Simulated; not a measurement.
# The cost of calculations on Si26C26P

The system is a supercell of composition Si26C26P. A run at the HSE06 level (53 atoms, 1×1×1 shifted k mesh) took 98 s, on 8 threads of an Arm Neoverse V1, building on an earlier run.

Cell: 53 atoms, edges of 9.291 Å, angles of 60°, 10.70 Å³ per atom. Single points with forces, computed with an electronic-structure code. Settings: spin-polarised; total moment held. Hardware for each run: 8 threads of an Arm Neoverse V1.

| Method | Basis | k mesh | Gap (eV) | Largest force (eV/Å) | Net moment (μB) | Wall time | Notes |
| --- | --- | --- | --- | --- | --- | --- | --- |
| PBE | PAW (an earlier set), 420 eV | 2×2×2 shifted | 0.19 | 0.022 | 1.00 | 17 s | started from an earlier run; also populations, field gradients and analysis of states |
| r²SCAN | PAW (an earlier set), 500 eV | 2×2×2 shifted | 0.45 | 0.233 | 1.00 | 57 s |  |
| HSE06 | PAW (an earlier set), 420 eV | 1×1×1 shifted | – | 0.548 | – | 98 s | started from an earlier run; also populations, field gradients and analysis of states |

No ratio to PBE is drawn for r²SCAN or HSE06, since the runs differ in settings. At one k point in this cell, the results of HSE06 may be off.

The HSE06 run was launched with `dft run input.yaml --threads 8 --pin off --max-ram 18841MiB --backend cpu --events-out ev --progress --plain --runs-dir out`.

Times are wall-clock times, each measured once on a shared host, where other jobs can slow it. The program was a development build of December 2026, and later builds may differ in speed. With spin, its times can include a search for a lower state. Gaps lie between the cell's highest filled and lowest empty level on the k mesh. The 1×1×1 mesh is coarse, and a denser one would cost more. The results hold for the settings shown, and need not be converged.
